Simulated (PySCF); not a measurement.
# The cost of calculations on C3H12B2N2

C3H12B2N2 (SMILES C=C[BH-]1[NH2+][BH2-][NH+]1C) has 19 atoms, and is taken here as neutral and with spin multiplicity 1. An NMR calculation at the PBE0/pcSseg-1 level (179 basis functions) finished in 25 s in PySCF, on 1 thread of an Arm Neoverse V2. Every run below took under a minute.

Neighbour distances include: C–N 1.46 Å, C–C 1.34 Å, B–N 1.59 to 1.60 Å, B–C 1.59 Å. NMR calculations, computed with PySCF 2.14.0 (with in-house routines). Settings: pcSseg-1 (179 functions); density fitting. Each one ran with 1 thread of an Arm Neoverse V2.

| Method | Mean C shielding (ppm) | Mean H shielding (ppm) | HOMO–LUMO gap (eV) | Wall time | Notes |
| --- | --- | --- | --- | --- | --- |
| PBE0 | 77.4 | 27.98 | 7.48 | 25 s | continuum solvent, chloroform |
| mPW1PW91 | 77.0 | 28.13 | 7.44 | 21 s |  |

No ratio is drawn from the two times, since the runs differ in settings.

Each time is the wall time of a single run on a shared host, where other jobs can slow it. Results belong to these settings; their convergence is not shown here.
